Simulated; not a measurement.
How long does r²SCAN take for C2H4LiO2?

C2H4LiO2 has 9 atoms, and is taken here as neutral and with spin multiplicity 2. A run at the r²SCAN-D4/def2-SVP level (85 basis functions) finished in 2.7 s, on 2 threads of an Arm Neoverse V1.

Neighbour distances: C–O 1.29 to 1.45 Å, Li–O 1.70 to 1.92 Å, Li–C 2.18 Å, C–H 1.09 to 1.10 Å. Single points, computed with an electronic-structure code. Settings: unrestricted. Each run used 2 threads of an Arm Neoverse V1.

Method     Basis                    Energy (hartree)  Wall time  Notes
r²SCAN-D4  def2-SVP (85 functions)  −236.26529        2.7 s      no search from other starts
HF         STO-3G (29 functions)    −232.16932        0.38 s

No ratio is drawn from the two times, since the runs differ in settings.

The r²SCAN-D4/def2-SVP run was launched with:
    dft run input.yaml --threads 2 --pin off --max-ram 4350MiB --events-out events.jsonl --progress --plain --runs-dir runs

Each time is the wall time of a single run on a host shared with other jobs, which makes it rough. The program was a development build of December 2026, and later builds may differ in speed. Unless noted, its times include a search for a lower state from other starts. The results hold for the settings shown, and need not be converged.
